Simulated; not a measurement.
# The cost of calculations on HfGaH2OCl5

HfGaH2OCl5 has 10 atoms, and is taken here as neutral and with spin multiplicity 1. A run at the CCSD(T)/def2-TZVPP level (373 basis functions) needed 26 s, on one NVIDIA H100 GPU and 4 threads of an AMD EPYC 7R13 (Zen 3).

Neighbour distances include: Hf–Ga 3.24 Å, Hf–Cl 2.33 to 2.49 Å, Hf–O 1.87 Å, Ga–Cl 2.13 to 2.42 Å. The geometry need not be a minimum. Single points, computed with an electronic-structure code. Settings: core potential. Hardware for each run: one NVIDIA H100 GPU and 4 threads of an AMD EPYC 7R13 (Zen 3).

| Method | Basis | Energy (hartree) | Correlation energy (hartree) | HOMO–LUMO gap (eV) | Wall time | Notes |
| --- | --- | --- | --- | --- | --- | --- |
| BLYP-D4 | def2-TZVPP (373 functions) | −4350.89390 | – | – | 3.7 s |  |
| PBE-D4 | def2-TZVPP (373 functions) | −4349.57278 | – | – | 4.2 s |  |
| B97M-V | def2-TZVPP (373 functions) | −4349.88423 | – | – | 7.5 s |  |
| r²SCAN-D4 | def2-TZVPP (373 functions) | −4350.69295 | – | – | 4.1 s |  |
| B3LYP-D4 | def2-TZVPP (373 functions) | −4351.01144 | – | – | 3.6 s |  |
| PBE0-D4 | def2-TZVPP (373 functions) | −4349.76447 | – | 6.79 | 7.0 s |  |
| ωB97M-V | def2-TZVPP (373 functions) | −4350.54335 | – | – | 3.2 s |  |
| PBE-QIDH | def2-TZVPP (373 functions) | −4348.91937 | – | – | 4.2 s | 35 frozen orbitals |
| MP2 | def2-QZVPP (637 functions) | −4347.07218 | −2.14898 | – | 9.0 s | 35 frozen orbitals |
| RPA@PBE | def2-TZVPP (373 functions) | −4347.40332 | −2.72291 | – | 4.4 s | 35 frozen orbitals |
| CCSD(T) | def2-TZVPP (373 functions) | −4346.69452 | −1.87845 | – | 26 s | 35 frozen orbitals |

No ratio to PBE-D4/def2-TZVPP is drawn for the higher levels, because of different settings or a GPU on a shared host.

The CCSD(T)/def2-TZVPP run was launched with `dft run in.yaml --threads 4 --pin off --events-out ev --progress --plain --max-ram 63488MiB --backend cuda --devices 0, --max-vram 37GiB`.

Each time is the wall time of a single run on a host shared with other jobs, which makes it rough. Other jobs may have used the GPU too. The times of the program are those of a development build of December 2026. Unless noted, its times include a search for a lower state from other starts. The results hold for the settings shown, and need not be converged.
